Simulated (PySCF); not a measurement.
# What mPW1PW91 and PBE0 cost for C8H6S2

C8H6S2 (SMILES C#Cc1sccc1C(C)=S) has 16 atoms, and is taken here as neutral and with spin multiplicity 1. A run at the PBE0/def2-SVP level (178 basis functions) needed 12 s in PySCF, on 1 thread of an Intel Xeon Platinum 8581C (Emerald Rapids). Every run below took under a minute.

Neighbour distances: C–S 1.64 to 1.74 Å, C–C 1.20 to 1.49 Å, C–H 1.05 to 1.09 Å. NMR calculation with field gradients and fields on a grid, run with PySCF 2.14.0 (with in-house routines). Settings: pcSseg-1 (214 functions); density fitting; continuum solvent, tetrahydrofuran. mPW1PW91 took 41 s on 1 thread of an Intel Xeon Platinum 8581C (Emerald Rapids). Result: mean C shielding 54.4 ppm, mean H shielding 26.51 ppm, HOMO–LUMO gap 3.72 eV.

The geometry is the same as above. Single point, computed with PySCF 2.14.0 (with in-house routines). Settings: def2-SVP (178 functions); density fitting; continuum solvent, tetrahydrofuran. PBE0 took 12 s on 1 thread of an Intel Xeon Platinum 8581C (Emerald Rapids). Result: energy −1103.64219 hartree, HOMO–LUMO gap 3.68 eV, dipole 3.87 D.

Each time is the wall time of a single run on a shared host, where other jobs can slow it. Results belong to these settings; their convergence is not shown here.
